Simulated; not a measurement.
# The cost of calculations on IrO2

The system is a crystal of composition IrO2. A relaxation of cell and atoms at the r²SCAN level (12 atoms, 4×4×4 k mesh) needed 7.8 min, on 2 threads of an Intel Xeon Platinum 8259CL (Cascade Lake). Every run below took under ten minutes.

Starting cell: 12 atoms, space group Pbcn, edges of 4.754, 5.770 and 5.262 Å, angles of 90°, 12.03 Å³ per atom. Relaxation of cell and atoms, computed with an electronic-structure code. Further output: populations. Settings: plane waves to 500 eV with PAW; a 4×4×4 k mesh; spin-polarised. r²SCAN took 7.8 min on 2 threads of an Intel Xeon Platinum 8259CL (Cascade Lake). Result: relaxed volume 10.49 Å³/atom, no gap.

Starting cell: 12 atoms, space group Pbcn, edges of 4.154, 5.588 and 5.230 Å, angles of 90°, 10.12 Å³ per atom. Relaxation of cell and atoms, computed with an electronic-structure code. Settings: plane waves to 420 eV with PAW; an 8×6×8 k mesh; no spin polarisation. LDA took 2.4 min on 2 threads of an Arm Neoverse V2. Result: relaxed volume 10.13 Å³/atom, no gap.

The r²SCAN run was launched with `dft run input.yaml --threads 2 --pin off --max-ram 5120MiB --backend cpu --events-out ev --progress --plain --runs-dir out`.

Each time is the wall time of a single run on a shared host, where other jobs can slow it. The times of the program are those of a development build of December 2026. With spin, its times can include a search for a lower state. Some runs may not have reached the lowest state. Results belong to these settings; their convergence is not shown here.
